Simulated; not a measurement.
C3H4F4 at 11 levels of theory: results, times and hardware

C3H4F4 (SMILES FCC(F)(F)CF) has 11 atoms, and is taken here as neutral and with spin multiplicity 1. A run at the CCSD(T)/def2-TZVPP level (273 basis functions) took 9.2 min, on 4 threads of an Arm Neoverse V2. Every run below took under ten minutes.

Neighbour distances: C–F 1.36 to 1.37 Å, C–C 1.51 Å, C–H 1.09 Å. Single points, run with an electronic-structure code. Each run used 4 threads of an Arm Neoverse V2.

Method     Basis                       Energy (hartree)  Correlation energy (hartree)  HOMO–LUMO gap (eV)  Dipole (D)  Wall time  Notes
BLYP-D4    def2-TZVPP (273 functions)  −516.24401        –                             8.15                –           2.5 s
revPBE-D4  def2-TZVPP (273 functions)  −516.16249        –                             8.13                –           2.4 s
B97M-V     def2-TZVPP (273 functions)  −516.17141        –                             9.05                –           12 s
r²SCAN-D4  def2-TZVPP (273 functions)  −516.08478        –                             8.91                0.01        5.5 s      also forces
HSE06-D4   def2-TZVPP (273 functions)  −515.77916        –                             10.13               –           4.0 s
LC-ωPBE    def2-TZVPP (273 functions)  −516.02933        –                             15.95               –           2.8 s
PBE0-D4    def2-TZVPP (273 functions)  −515.80204        –                             10.92               –           3.7 s
B2PLYP     def2-TZVPP (273 functions)  −515.99835        –                             –                   –           7.5 s      7 frozen orbitals
MP2        def2-QZVPP (519 functions)  −515.54257        −1.61602                      –                   –           33 s       7 frozen orbitals
RPA@PBE    def2-TZVPP (273 functions)  −516.09946        −2.28008                      –                   –           6.5 s      7 frozen orbitals
CCSD(T)    def2-TZVPP (273 functions)  −515.46573        −1.56136                      –                   –           9.2 min    7 frozen orbitals

With matching settings and hardware, B2PLYP/def2-TZVPP took about 3.1 times as long as BLYP-D4/def2-TZVPP, RPA@PBE/def2-TZVPP about 2.6 times and CCSD(T)/def2-TZVPP about 230 times. No ratio to BLYP-D4/def2-TZVPP is drawn for r²SCAN-D4/def2-TZVPP or MP2/def2-QZVPP, since the runs differ in settings.

The CCSD(T)/def2-TZVPP run was launched with:
    dft run in.yaml --threads 4 --pin off --events-out ev --progress --plain --max-ram 11315MiB

Each time is the wall time of a single run on a host shared with other jobs, which makes it rough. The program was a development build of December 2026, and later builds may differ in speed. Unless noted, its times include a search for a lower state from other starts. The results hold for the settings shown, and need not be converged.
